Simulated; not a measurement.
CoNH: results and run times by method

CoNH has 3 atoms, and is taken here with a charge of +1 and with spin multiplicity 3, which need not be its ground state. A run at the CCSD(T)/def2-QZVPP level (187 basis functions) finished in 1.8 min, on one NVIDIA H100 GPU and 2 threads of an AMD EPYC 7R13 (Zen 3). Every run below took under five minutes.

Neighbour distances: Co–N 1.54 Å, N–H 1.03 Å. Single points, computed with an electronic-structure code. Settings: unrestricted.

Method   Basis                       Energy (hartree)  Correlation energy (hartree)  Wall time  Hardware                                            Notes
PBE      def2-SVP (50 functions)     −1437.20496       –                             17 s       1 thread, Arm Neoverse V1
r²SCAN   def2-SVP (50 functions)     −1437.45664       –                             47 s       1 thread, Arm Neoverse V1
HF       def2-SVP (50 functions)     −1435.82185       –                             12 s       1 thread, Arm Neoverse V1
B3LYP    def2-SVP (50 functions)     −1437.52837       –                             8.5 s      1 thread, Arm Neoverse V1
PBE0     def2-SVP (50 functions)     −1437.19454       –                             23 s       1 thread, Arm Neoverse V1
ωB97M-V  def2-SVP (50 functions)     −1437.38876       –                             21 s       1 thread, Arm Neoverse V1
B2PLYP   def2-SVP (50 functions)     −1437.11767       –                             74 s       1 thread, Arm Neoverse V1                           10 frozen orbitals
RPA@PBE  def2-SVP (50 functions)     −1436.32744       −0.67228                      19 s       1 thread, Arm Neoverse V1                           10 frozen orbitals
CCSD(T)  def2-SVP (50 functions)     −1436.17979       −0.35795                      61 s       1 thread, Arm Neoverse V1                           10 frozen orbitals
CCSD(T)  def2-QZVPP (187 functions)  −1436.62823       −0.51790                      1.8 min    1 × NVIDIA H100 + 2 threads, AMD EPYC 7R13 (Zen 3)  10 frozen orbitals

No ratio to PBE/def2-SVP is drawn for the higher levels, because of different hardware or settings or searches for a lower state. ⟨S²⟩ of the unrestricted determinant reaches 2.88, against 2.00 for a pure spin state. The T1 diagnostic reaches 0.085, so coupled cluster is less dependable here than usual.

The CCSD(T)/def2-QZVPP run was launched with:
    dft run in.yaml --threads 2 --pin off --events-out ev --progress --plain --max-ram 24576MiB --backend cuda --devices 0, --max-vram 18GiB

Times are wall-clock times, each measured once on a shared host, where other jobs can slow it. Other jobs may have used the GPU too. The times of the program are those of a development build of December 2026. Unless noted, its times include a search for a lower state from other starts. Results belong to these settings; their convergence is not shown here.
